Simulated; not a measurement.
Hf16PO31 at 2 levels of theory: results, times and hardware

The system is a supercell of composition Hf16PO31. A run at the HSE06 level (48 atoms, 1×1×1 shifted k mesh) needed 36 s, on one NVIDIA H100 GPU and 4 threads of an AMD EPYC 7R13 (Zen 3). Every run below took under a minute.

Cell: 48 atoms, edges of 10.192, 10.353 and 5.271 Å, angles of 90°, 99.6° and 90°, 11.42 Å³ per atom. Single points with forces, populations and analysis of states, computed with an electronic-structure code. Settings: a 1×1×1 shifted k mesh; spin-polarised; symmetry off. Each one ran with one NVIDIA H100 GPU and 4 threads of an AMD EPYC 7R13 (Zen 3).

Method  Basis        Gap (eV)  Largest force (eV/Å)  Net moment (μB)  Wall time
r²SCAN  PAW, 500 eV  1.46      0.237                 1.00             7.8 s
HSE06   PAW, 420 eV  2.16      0.234                 1.00             36 s

No ratio is drawn from the two times, since the runs differ in settings. At one k point in this cell, the results of HSE06 may be off.

The HSE06 run was launched with:
    dft run in.yaml --threads 4 --pin off --max-ram 38950MiB --runs-dir r --events-out ev --progress --plain --backend cuda --devices 0, --max-vram 37GiB

Times are wall-clock times, each measured once on a shared host, where other jobs can slow it. Other jobs may have used the GPU too. The times of the program are those of a development build of December 2026. With spin, its times can include a search for a lower state. Gaps lie between the cell's highest filled and lowest empty level on the k mesh. The 1×1×1 mesh is coarse, and a denser one would cost more. The results hold for the settings shown, and need not be converged.
